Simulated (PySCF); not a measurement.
# The cost of calculations on C7H9N

C7H9N (SMILES N#CC1CC2CC2C1) has 17 atoms, and is taken here as neutral and with spin multiplicity 1. An NMR calculation at the PBE0/pcSseg-0 level (90 basis functions) needed 7.8 s in PySCF, on 1 thread of an Arm Neoverse V1. Every run below took under a minute.

Neighbour distances: C–N 1.14 Å, C–C 1.44 to 1.55 Å, C–H 1.08 to 1.09 Å. NMR calculations, run with PySCF 2.14.0 (with in-house routines). Settings: density fitting. Each run used 1 thread of an Arm Neoverse V1.

| Method | Basis | Mean C shielding (ppm) | Mean H shielding (ppm) | HOMO–LUMO gap (eV) | Wall time |
| --- | --- | --- | --- | --- | --- |
| BHandHLYP | pcSseg-1 (181 functions) | 147.8 | 30.39 | 11.10 | 21 s |
| CAM-B3LYP | pcSseg-1 (181 functions) | 145.3 | 30.24 | 11.42 | 32 s |
| PBE0 | pcSseg-0 (90 functions) | 154.5 | 31.71 | 9.71 | 7.8 s |

No ratio to BHandHLYP/pcSseg-1 is drawn for CAM-B3LYP/pcSseg-1 or PBE0/pcSseg-0, because of different settings or possibly different loads on the hosts.

Times are wall-clock times, each measured once on a host shared with other jobs, which makes it rough. The results hold for the settings shown, and need not be converged.
